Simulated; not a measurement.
What r²SCAN and CCSD(T) cost for SiH2Se2Cl2

SiH2Se2Cl2 (SMILES Cl[SiH](Cl)[Se][SeH]) has 7 atoms, and is taken here as neutral and with spin multiplicity 1. A run at the CCSD(T)/def2-SVP level (128 basis functions) finished in 26 s, on 2 threads of an Arm Neoverse V1.

Neighbour distances include: Se–Se 2.35 Å, Si–Se 2.27 Å, Si–Cl 2.06 Å, Se–H 1.47 Å. Single points, run with an electronic-structure code. Each one ran with 2 threads of an Arm Neoverse V1.

Method   Basis                       Energy (hartree)  Correlation energy (hartree)  Wall time  Notes
MP2      def2-TZVPP (250 functions)  −6010.00653       −1.03594                      12 s       33 frozen orbitals
CCSD(T)  def2-SVP (128 functions)    −6008.83375       −0.88513                      26 s       33 frozen orbitals

No cost ratio is given, since the runs differ in settings.

Another geometry was used too. Neighbour distances include: Se–Se 2.31 Å, Si–Se 2.32 Å, Si–Cl 2.00 to 2.01 Å, Se–H 1.46 Å. Single point, run with an electronic-structure code. Settings: def2-SVP (128 functions); no search from other starts. r²SCAN-D4 took 3.3 s on 2 threads of an Arm Neoverse V1. Result: energy −6013.28521 hartree, HOMO–LUMO gap 3.69 eV.

The CCSD(T)/def2-SVP run was launched with:
    dft run input.yaml --threads 2 --pin off --max-ram 6090MiB --events-out events.jsonl --progress --plain --runs-dir runs

Each time is the wall time of a single run on a shared host, where other jobs can slow it. The times of the program are those of a development build of December 2026. Unless noted, its times include a search for a lower state from other starts. Results belong to these settings; their convergence is not shown here.
